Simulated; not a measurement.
# Timings for Ru35: LDA, r²SCAN and more

The system is a supercell of composition Ru35. A run at the r²SCAN level (35 atoms, 2×2×2 k mesh) finished in 9.9 s, on one NVIDIA H100 GPU and 2 threads of an AMD EPYC 7R13 (Zen 3).

Cell: 35 atoms, edges of 8.168, 8.168 and 8.574 Å, angles of 90°, 90° and 120°, 14.15 Å³ per atom. Single points with forces, computed with an electronic-structure code. Settings: a 2×2×2 k mesh; no spin polarisation. Each run used one NVIDIA H100 GPU and 2 threads of an AMD EPYC 7R13 (Zen 3).

| Method | Basis | Gap (eV) | Largest force (eV/Å) | Wall time |
| --- | --- | --- | --- | --- |
| LDA | PAW (an earlier set), 420 eV | none | 0.211 | 32 s |
| PBEsol | PAW (an earlier set), 420 eV | none | 0.133 | 18 s |
| r²SCAN | PAW (an earlier set), 500 eV | none | 0.104 | 9.9 s |

No ratio to LDA is drawn for r²SCAN, since the runs differ in settings.

Each time is the wall time of a single run on a shared host, where other jobs can slow it. Other jobs may have used the GPU too. The times of the program are those of a development build of December 2026. The results hold for the settings shown, and need not be converged.
